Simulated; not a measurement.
The cost of calculations on Si2H4SO

Si2H4SO has 8 atoms, and is taken here as neutral and with spin multiplicity 1. A run at the RPA@PBE/def2-TZVPP level (213 basis functions) finished in 12 s, on 2 threads of an Arm Neoverse V2.

Neighbour distances: Si–S 2.15 Å, Si–O 1.61 to 1.67 Å, S–H 1.34 Å, Si–H 1.49 to 1.50 Å. Single points, run with an electronic-structure code. Hardware for each run: 2 threads of an Arm Neoverse V2.

Method     Basis                       Energy (hartree)  Correlation energy (hartree)  HOMO–LUMO gap (eV)  Dipole (D)  Wall time  Notes
LDA        def2-TZVPP (213 functions)  −1050.63730       –                             0.82                –           2.3 s
BLYP-D4    def2-TZVPP (213 functions)  −1054.88439       –                             0.81                –           4.1 s
B97M-V     def2-TZVPP (213 functions)  −1054.60494       –                             0.86                –           17 s
r²SCAN-D4  def2-TZVPP (213 functions)  −1054.76060       –                             0.89                2.05        9.5 s      also forces
BHLYP-D4   def2-TZVPP (213 functions)  −1054.82794       –                             2.87                –           3.3 s
HSE06-D4   def2-TZVPP (213 functions)  −1054.38413       –                             1.18                –           4.0 s
PBE0-D4    def2-TZVPP (213 functions)  −1054.40683       –                             1.86                –           3.6 s
B2PLYP     def2-TZVPP (213 functions)  −1054.45735       –                             –                   –           9.0 s      16 frozen orbitals
MP2        def2-QZVPP (387 functions)  −1053.38657       −0.73871                      –                   –           34 s       16 frozen orbitals
RPA@PBE    def2-TZVPP (213 functions)  −1053.70359       −1.14785                      –                   –           12 s       16 frozen orbitals

With matching settings and hardware, PBE0-D4/def2-TZVPP took about 1.5 times as long as LDA/def2-TZVPP, B2PLYP/def2-TZVPP about 3.9 times and RPA@PBE/def2-TZVPP about 5.2 times. No ratio to LDA/def2-TZVPP is drawn for r²SCAN-D4/def2-TZVPP or MP2/def2-QZVPP, since the runs differ in settings.

The RPA@PBE/def2-TZVPP run was launched with:
    dft run in.yaml --threads 2 --pin off --events-out ev --progress --plain --max-ram 4352MiB

Each time is the wall time of a single run on a shared host, where other jobs can slow it. The times of the program are those of a development build of December 2026. Unless noted, its times include a search for a lower state from other starts. Results belong to these settings; their convergence is not shown here.
